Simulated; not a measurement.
# The cost of calculations on PtSb

The system is a crystal of composition PtSb. A run at the r²SCAN level (2 atoms, 12×12×12 k mesh) needed 4.6 s, on 2 threads of an Arm Neoverse V2. Every run below took under ten seconds.

Cell: 2 atoms, space group Fm-3m, edges of 3.924 Å, angles of 60°, 21.36 Å³ per atom. Single points with forces, stress and populations, run with an electronic-structure code. Settings: a 12×12×12 k mesh; no spin polarisation. Each run used 2 threads of an Arm Neoverse V2.
- LDA (plane waves to 420 eV with PAW): 1.9 s; no gap, pressure −7.9 GPa
- PBEsol (plane waves to 420 eV with PAW): 1.9 s; no gap, pressure −5.3 GPa
- r²SCAN (plane waves to 500 eV with PAW; also fields on a grid): 4.6 s; no gap, pressure −3.1 GPa

No ratio to LDA is drawn for r²SCAN, since the runs differ in settings.

The r²SCAN run was launched with `dft run input.yaml --threads 2 --pin off --max-ram 2662MiB --backend cpu --events-out ev --progress --plain --runs-dir out`.

Times are wall-clock times, each measured once on a host shared with other jobs, which makes it rough. The times of the program are those of a development build of December 2026. The results hold for the settings shown, and need not be converged.
